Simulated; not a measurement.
# W23Se47: results and run times by method

The system is a supercell of composition W23Se47 with a charge of −1 per cell. A run at the HSE06 level (70 atoms, 1×1×1 shifted k mesh) took 2.8 min, on one NVIDIA H100 GPU and 4 threads of an AMD EPYC 7R13 (Zen 3), building on an earlier run. Every run below took under five minutes.

Cell: 70 atoms, edges of 11.258, 11.258 and 12.826 Å, angles of 90°, 90° and 120°, 20.11 Å³ per atom. Single points with forces, computed with an electronic-structure code. Settings: spin-polarised; total moment held. Each run used one NVIDIA H100 GPU and 4 threads of an AMD EPYC 7R13 (Zen 3).

| Method | Basis | k mesh | Gap (eV) | Largest force (eV/Å) | Net moment (μB) | Wall time | Notes |
| --- | --- | --- | --- | --- | --- | --- | --- |
| PBE | PAW (an earlier set), 420 eV | 2×2×2 shifted | 0.16 | 0.173 | 1.00 | 43 s | started from an earlier run; also populations, field gradients and analysis of states |
| r²SCAN | PAW (an earlier set), 500 eV | 2×2×2 shifted | 0.28 | 0.494 | 1.00 | 28 s |  |
| HSE06 | PAW (an earlier set), 420 eV | 1×1×1 shifted | – | 0.631 | – | 2.8 min | started from an earlier run; also populations, field gradients and analysis of states |

No ratio to PBE is drawn for r²SCAN or HSE06, since the runs differ in settings. At one k point in this cell, the results of HSE06 may be off.

Times are wall-clock times, each measured once on a host shared with other jobs, which makes it rough. Other jobs may have used the GPU too. The times of the program are those of a development build of December 2026. With spin, its times can include a search for a lower state. Gaps lie between the cell's highest filled and lowest empty level on the k mesh. Results belong to these settings; their convergence is not shown here.
